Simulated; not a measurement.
# What LDA and r²SCAN cost for Ta14SiN16

The system is a supercell of composition Ta14SiN16. A run at the r²SCAN level (31 atoms, 3×3×3 k mesh) needed 20 s, on 8 threads of an Intel Xeon Platinum 8488C (Sapphire Rapids). Every run below took under a minute.

Cell: 31 atoms, edges of 7.648 Å, angles of 109.5°, 11.11 Å³ per atom. Single points with forces, computed with an electronic-structure code. Settings: a 3×3×3 k mesh; no spin polarisation. Hardware for each run: 8 threads of an Intel Xeon Platinum 8488C (Sapphire Rapids).
- LDA (plane waves to 420 eV with PAW (an earlier set)): 11 s; no gap, largest force 0.275 eV/Å
- PBEsol (plane waves to 420 eV with PAW (an earlier set)): 10 s; no gap, largest force 0.204 eV/Å
- r²SCAN (plane waves to 500 eV with PAW (an earlier set)): 20 s; no gap, largest force 0.402 eV/Å

No ratio to LDA is drawn for r²SCAN, since the runs differ in settings.

The r²SCAN run was launched with `dft run input.yaml --threads 8 --pin off --max-ram 19783MiB --backend cpu --events-out ev --progress --plain --runs-dir out`.

Times are wall-clock times, each measured once on a shared host, where other jobs can slow it. The program was a development build of December 2026, and later builds may differ in speed. The results hold for the settings shown, and need not be converged.
